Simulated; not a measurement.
# C4H12HfO4 at 11 levels of theory: results, times and hardware

C4H12HfO4 has 21 atoms, and is taken here as neutral and with spin multiplicity 1. A run at the RPA@PBE/def2-TZVP level (360 basis functions) finished in 40 s, on 4 threads of an Arm Neoverse N1, building on an earlier run.

Neighbour distances: Hf–O 1.94 Å, C–O 1.38 Å, C–H 1.11 Å. Single points, run with an electronic-structure code. Settings: def2-TZVPP; core potential. Hardware for each run: one NVIDIA H100 GPU and 4 threads of an AMD EPYC 7R13 (Zen 3).

| Method | Energy (hartree) | Dipole (D) | Wall time | Notes |
| --- | --- | --- | --- | --- |
| PBE-D4 | −508.47621 | 0.03 | 3.2 s | also forces |
| r²SCAN-D4 | −508.76536 | 0.02 | 3.0 s | also forces |
| B3LYP-D4 | −509.04255 | 0.03 | 3.5 s | also forces |
| PBE0-D4 | −508.46166 | 0.02 | 5.2 s | also forces |
| ωB97M-V | −508.72293 | 0.02 | 5.7 s | also forces |
| PBE-QIDH | −508.31082 | – | 5.5 s |  |
| MP2 | −507.79010 | – | 2.8 s |  |
| CCSD(T) | −507.91473 | – | 30 s |  |

No ratio to PBE-D4 is drawn for the higher levels, because of different settings or a GPU on a shared host.

Another geometry was used too. Neighbour distances: Hf–O 1.95 Å, C–O 1.39 Å, C–H 1.11 to 1.12 Å. Single points, computed with an electronic-structure code. Settings: def2-TZVP (360 functions); no search from other starts; core potential. Hardware for each run: 4 threads of an Arm Neoverse N1.

| Method | Energy (hartree) | Correlation energy (hartree) | HOMO–LUMO gap (eV) | Wall time | Notes |
| --- | --- | --- | --- | --- | --- |
| LDA | −505.20577 | – | 5.45 | 5.5 s | started from an earlier run |
| HF | −505.80582 | – | – | 6.5 s |  |
| RPA@PBE | −508.67162 | −2.99230 | – | 40 s | 8 frozen orbitals; started from an earlier run |

No ratio to LDA is drawn for RPA@PBE, because of a start from an earlier run.

The RPA@PBE/def2-TZVP run was launched with `dft run in.yaml --threads 4 --pin off --events-out ev --progress --plain --max-ram 4787MiB`.

Each time is the wall time of a single run on a host shared with other jobs, which makes it rough. Other jobs may have used the GPU too. The program was a development build of December 2026, and later builds may differ in speed. Unless noted, its times include a search for a lower state from other starts. The results hold for the settings shown, and need not be converged.
